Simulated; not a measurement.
Timings for Na8: PBE, CCSD(T) and more

Na8 has 8 atoms, and is taken here with a charge of +1 and with spin multiplicity 2. A run at the CCSD(T)/def2-SVP level (120 basis functions) needed 5.7 min, on 4 threads of an Arm Neoverse N1, building on an earlier run. Every run below took under ten minutes.

Neighbour distances: Na–Na 3.48 to 3.76 Å. Single points, computed with an electronic-structure code. Settings: unrestricted; no search from other starts; started from an earlier run. Hardware for each run: 4 threads of an Arm Neoverse N1.

Method   Basis                      Energy (hartree)  Correlation energy (hartree)  Wall time  Notes
PBE      def2-TZVP (256 functions)  −1297.33106       –                             19 s       also forces
revPBE   def2-TZVP (256 functions)  −1297.93036       –                             18 s
r²SCAN   def2-TZVP (256 functions)  −1297.99288       –                             1.9 min
BHLYP    def2-TZVP (256 functions)  −1298.15753       –                             48 s
PBE0     def2-TZVP (256 functions)  −1297.44105       –                             49 s
MP2      def2-TZVP (256 functions)  −1296.12837       −1.38728                      52 s       8 frozen orbitals
CCSD(T)  def2-SVP (120 functions)   −1294.39094       −0.11952                      5.7 min    8 frozen orbitals

No ratio to PBE/def2-TZVP is drawn for the higher levels, since the runs differ in settings. ⟨S²⟩ of the unrestricted determinant reaches 1.44, against 0.75 for a pure spin state.

The CCSD(T)/def2-SVP run was launched with:
    dft run in.yaml --threads 4 --pin off --events-out ev --progress --plain --max-ram 4787MiB

Times are wall-clock times, each measured once on a host shared with other jobs, which makes it rough. The program was a development build of December 2026, and later builds may differ in speed. The results hold for the settings shown, and need not be converged.
